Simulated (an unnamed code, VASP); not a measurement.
# What LDA and HSE06 cost for B18O28

The system is a supercell of composition B18O28 with a charge of −2 per cell. A run at the HSE06 level (46 atoms, 1×1×1 shifted k mesh) needed 22 s in the unnamed code, on 8 threads of an AMD EPYC 7R43 (Zen 3).

Cell: 46 atoms, edges of 7.531, 7.531 and 8.366 Å, angles of 90°, 90° and 120°, 8.93 Å³ per atom. Single points with forces, run with the unnamed code. Settings: a 1×1×1 shifted k mesh; no spin polarisation. Hardware for each run: 8 threads of an AMD EPYC 7R43 (Zen 3).
- LDA (plane waves to 420 eV with PAW (an earlier set)): 2.2 s; gap 4.60 eV, largest force 0.366 eV/Å
- r²SCAN (plane waves to 500 eV with PAW (an earlier set)): 3.5 s; gap 5.57 eV, largest force 0.278 eV/Å
- HSE06 (plane waves to 420 eV with PAW (an earlier set)): 22 s; gap 6.70 eV, largest force 0.415 eV/Å

With matching settings and hardware, HSE06 took about 10 times as long as LDA. No ratio to LDA is drawn for r²SCAN, since the runs differ in settings. From LDA to HSE06 the gap goes from 4.60 to 6.70 eV.

Cell: 46 atoms, edges of 7.531, 7.531 and 8.366 Å, angles of 90°, 90° and 120°, 8.93 Å³ per atom. Its atoms' positions may differ from those above. Single point with forces, stress and fields on a grid, run with VASP 6.6.1. Settings: plane waves to 580 eV with PAW (B, O); a 1×1×1 k mesh; no spin polarisation. r²SCANh (PRECFOCK = Fast) result: largest force 0.338 eV/Å.

The HSE06 run was launched with `dft run input.yaml --threads 8 --pin off --max-ram 19783MiB --backend cpu --events-out ev --progress --plain --runs-dir out`.

Each time is the wall time of a single run on a shared host, where other jobs can slow it. The times of the unnamed code are those of a development build of December 2026. Gaps lie between the cell's highest filled and lowest empty level on the k mesh. The 1×1×1 mesh is coarse, and a denser one would cost more. The results hold for the settings shown, and need not be converged.
